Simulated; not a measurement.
# What PBE and CCSD(T) cost for C3H6OSi

C3H6OSi (SMILES CC1[SiH2]C1=O) has 11 atoms, and is taken here as neutral and with spin multiplicity 1. A run at the CCSD(T)/def2-TZVPP level (250 basis functions) finished in 2.4 min, on 4 threads of an Arm Neoverse V1. Every run below took under five minutes.

Neighbour distances include: Si–C 1.89 to 1.92 Å, C–O 1.19 Å, C–C 1.48 to 1.51 Å, Si–H 1.48 Å. Single points, run with an electronic-structure code. Each one ran with 4 threads of an Arm Neoverse V1.

| Method | Basis | Energy (hartree) | Correlation energy (hartree) | HOMO–LUMO gap (eV) | Dipole (D) | Wall time | Notes |
| --- | --- | --- | --- | --- | --- | --- | --- |
| PBE-D4 | def2-TZVPP (250 functions) | −482.28390 | – | 2.64 | 2.77 | 2.6 s | also forces |
| r²SCAN-D4 | def2-TZVPP (250 functions) | −482.52550 | – | 3.02 | 2.91 | 4.7 s | also forces |
| PBE0-D4 | def2-TZVPP (250 functions) | −482.31790 | – | 4.92 | – | 2.8 s |  |
| ωB97M-V | def2-TZVPP (250 functions) | −482.55392 | – | 9.25 | 3.06 | 12 s | also forces |
| ωB97X-V | def2-TZVPP (250 functions) | −482.54920 | – | 9.47 | – | 7.5 s |  |
| B2PLYP | def2-TZVPP (250 functions) | −482.37742 | – | – | – | 5.5 s | 9 frozen orbitals |
| MP2 | def2-QZVPP (478 functions) | −481.81668 | −0.90555 | – | – | 30 s | 9 frozen orbitals |
| CCSD(T) | def2-TZVPP (250 functions) | −481.81727 | −0.92371 | – | – | 2.4 min | 9 frozen orbitals |

On like hardware and at like settings, r²SCAN-D4/def2-TZVPP took about 1.8 times as long as PBE-D4/def2-TZVPP, and ωB97M-V/def2-TZVPP about 4.5 times. No ratio to PBE-D4/def2-TZVPP is drawn for the other higher levels, since the runs differ in settings.

The CCSD(T)/def2-TZVPP run was launched with `dft run in.yaml --threads 4 --pin off --events-out ev --progress --plain --max-ram 10444MiB`.

Each time is the wall time of a single run on a shared host, where other jobs can slow it. The program was a development build of December 2026, and later builds may differ in speed. Unless noted, its times include a search for a lower state from other starts. The results hold for the settings shown, and need not be converged.
